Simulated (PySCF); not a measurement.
# C3H7Al at 5 levels of theory: results, times and hardware

C3H7Al (SMILES [AlH2][CH]1CC1) has 11 atoms, and is taken here as neutral and with spin multiplicity 1. An NMR calculation at the B3LYP/pcSseg-2 level (249 basis functions) needed 43 s in PySCF, on 1 thread of an Arm Neoverse N1. Every run below took under a minute.

Neighbour distances: Al–C 1.94 Å, C–C 1.48 to 1.52 Å, Al–H 1.59 to 1.60 Å, C–H 1.09 to 1.10 Å. NMR calculations, run with PySCF 2.14.0 (with in-house routines). Settings: pcSseg-2 (249 functions); density fitting. Each one ran with 1 thread of an Arm Neoverse N1.
- BLYP: 52 s; mean C shielding 172.5 ppm, mean H shielding 29.54 ppm, HOMO–LUMO gap 4.32 eV
- PBE: 52 s; mean C shielding 176.8 ppm, mean H shielding 29.29 ppm, HOMO–LUMO gap 4.35 eV
- B3LYP: 43 s; mean C shielding 178.2 ppm, mean H shielding 29.66 ppm, HOMO–LUMO gap 5.89 eV
- BHandHLYP: 38 s; mean C shielding 185.5 ppm, mean H shielding 29.86 ppm, HOMO–LUMO gap 8.15 eV
- PBE0: 42 s; mean C shielding 183.4 ppm, mean H shielding 29.50 ppm, HOMO–LUMO gap 6.32 eV

At the same numerical settings on the same kind of machine, PBE0 took about 0.80 times as long as PBE. A ratio under one can come from fewer iterations or a quieter host.

Times are wall-clock times, each measured once on a shared host, where other jobs can slow it. The results hold for the settings shown, and need not be converged.
